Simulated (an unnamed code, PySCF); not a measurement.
# C3H6BN: results and run times by method

C3H6BN (SMILES C#CCBN) has 11 atoms, and is taken here as neutral and with spin multiplicity 1. A run at the CCSD(T)/def2-SVP level (100 basis functions) needed 9.6 s in the unnamed code, on 2 threads of an Intel Xeon at 2.7 GHz.

Neighbour distances include: C–C 1.21 to 1.46 Å, B–N 1.39 Å, B–C 1.60 Å, N–H 1.01 to 1.02 Å. Single points, run with the unnamed code. Each run used 2 threads of an Intel Xeon at 2.7 GHz.

| Method | Basis | Energy (hartree) | Correlation energy (hartree) | Wall time | Notes |
| --- | --- | --- | --- | --- | --- |
| MP2 | def2-TZVPP (239 functions) | −197.08174 | −0.78836 | 6.9 s | 5 frozen orbitals |
| CCSD(T) | def2-SVP (100 functions) | −196.78836 | −0.71558 | 9.6 s | 5 frozen orbitals |

No ratio is drawn from the two times, since the runs differ in settings.

Another geometry was used too. Neighbour distances include: C–C 1.20 to 1.45 Å, B–N 1.38 Å, B–C 1.60 Å, N–H 1.01 Å. NMR calculation with field gradients and fields on a grid, computed with PySCF 2.14.0 (with in-house routines). Settings: pcSseg-1 (115 functions); density fitting; PBE0. Result: mean C shielding 129.6 ppm, mean H shielding 28.70 ppm, HOMO–LUMO gap 7.74 eV.

Neighbour distances include: C–C 1.20 to 1.45 Å, B–N 1.38 Å, B–C 1.60 Å, N–H 1.01 Å. Single point, run with the unnamed code. Settings: def2-SVP (100 functions); no search from other starts. r²SCAN-D4 took 2.2 s on 2 threads of an Intel Xeon at 2.7 GHz. Result: energy −197.23234 hartree.

The CCSD(T)/def2-SVP run was launched with `dft run input.yaml --threads 2 --pin off --max-ram 4350MiB --events-out events.jsonl --progress --plain --runs-dir runs`.

Each time is the wall time of a single run on a host shared with other jobs, which makes it rough. The times of the unnamed code are those of a development build of December 2026. Unless noted, its times include a search for a lower state from other starts. Results belong to these settings; their convergence is not shown here.
